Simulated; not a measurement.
# C4H9NSi2: results and run times by method

C4H9NSi2 (SMILES N#CC1C[SiH2]C[SiH2]1) has 16 atoms, and is taken here as neutral and with spin multiplicity 1. A run at the CCSD(T)/def2-SVP level (151 basis functions) needed 37 s, on 2 threads of an Intel Xeon at 2.7 GHz.

Neighbour distances include: Si–C 1.88 to 1.93 Å, C–N 1.17 Å, C–C 1.45 to 1.56 Å, Si–H 1.49 to 1.50 Å. Single points, run with an electronic-structure code. Hardware for each run: 2 threads of an Intel Xeon at 2.7 GHz.
- PBE0 (def2-SVPD, 220 functions; also forces): 16 s; energy −790.75557 hartree, HOMO–LUMO gap 8.32 eV, dipole 3.96 D
- MP2 (def2-TZVPP, 365 functions; 15 frozen orbitals): 23 s; energy −790.22993 hartree, correlation energy −1.09471 hartree
- CCSD(T) (def2-SVP, 151 functions; 15 frozen orbitals): 37 s; energy −789.69182 hartree, correlation energy −0.99802 hartree

No ratio to PBE0/def2-SVPD is drawn for MP2/def2-TZVPP or CCSD(T)/def2-SVP, since the runs differ in settings.

Another geometry was used too. Neighbour distances include: Si–C 1.90 to 1.93 Å, C–N 1.15 Å, C–C 1.43 to 1.54 Å, Si–H 1.46 to 1.47 Å. Single point, run with an electronic-structure code. Settings: def2-SVP (151 functions); no search from other starts. r²SCAN-D4 took 3.0 s on 2 threads of an Intel Xeon at 2.7 GHz. Result: energy −791.05835 hartree.

The CCSD(T)/def2-SVP run was launched with `dft run input.yaml --threads 2 --pin off --max-ram 5220MiB --events-out events.jsonl --progress --plain --runs-dir runs`.

Times are wall-clock times, each measured once on a host shared with other jobs, which makes it rough. The program was a development build of December 2026, and later builds may differ in speed. Unless noted, its times include a search for a lower state from other starts. Results belong to these settings; their convergence is not shown here.
